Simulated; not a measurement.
The cost of calculations on C2H7BO2Si

C2H7BO2Si has 13 atoms, and is taken here as neutral and with spin multiplicity 1. A run at the CCSD(T)/def2-TZVPP level (295 basis functions) needed 15 min, on 4 threads of an Arm Neoverse V1.

Neighbour distances include: Si–C 1.87 Å, C–O 1.45 to 1.50 Å, B–O 1.63 Å, C–C 1.48 Å. Single points, computed with an electronic-structure code. Each run used 4 threads of an Arm Neoverse V1.

Method     Basis                       Energy (hartree)  Correlation energy (hartree)  HOMO–LUMO gap (eV)  Dipole (D)  Wall time  Notes
PBE-D4     def2-TZVPP (295 functions)  −544.79361        –                             4.90                1.22        3.6 s      also forces
r²SCAN-D4  def2-TZVPP (295 functions)  −545.07583        –                             5.57                1.17        7.0 s      also forces
B3LYP-D4   def2-TZVPP (295 functions)  −545.28079        –                             6.64                1.07        7.5 s      also forces
PBE0-D4    def2-TZVPP (295 functions)  −544.83382        –                             7.14                –           4.2 s
ωB97X-V    def2-TZVPP (295 functions)  −545.11655        –                             11.50               –           11 s
B2PLYP     def2-TZVPP (295 functions)  −544.91654        –                             –                   –           8.0 s      10 frozen orbitals
MP2        def2-QZVPP (565 functions)  −544.30173        −1.12146                      –                   –           35 s       10 frozen orbitals
CCSD(T)    def2-TZVPP (295 functions)  −544.29090        −1.13097                      –                   –           15 min     10 frozen orbitals

On like hardware and at like settings, r²SCAN-D4/def2-TZVPP took about 2.0 times as long as PBE-D4/def2-TZVPP, and B3LYP-D4/def2-TZVPP about 2.1 times. No ratio to PBE-D4/def2-TZVPP is drawn for the other higher levels, since the runs differ in settings.

The CCSD(T)/def2-TZVPP run was launched with:
    dft run in.yaml --threads 4 --pin off --events-out ev --progress --plain --max-ram 10444MiB

Times are wall-clock times, each measured once on a host shared with other jobs, which makes it rough. The program was a development build of December 2026, and later builds may differ in speed. Unless noted, its times include a search for a lower state from other starts. The results hold for the settings shown, and need not be converged.
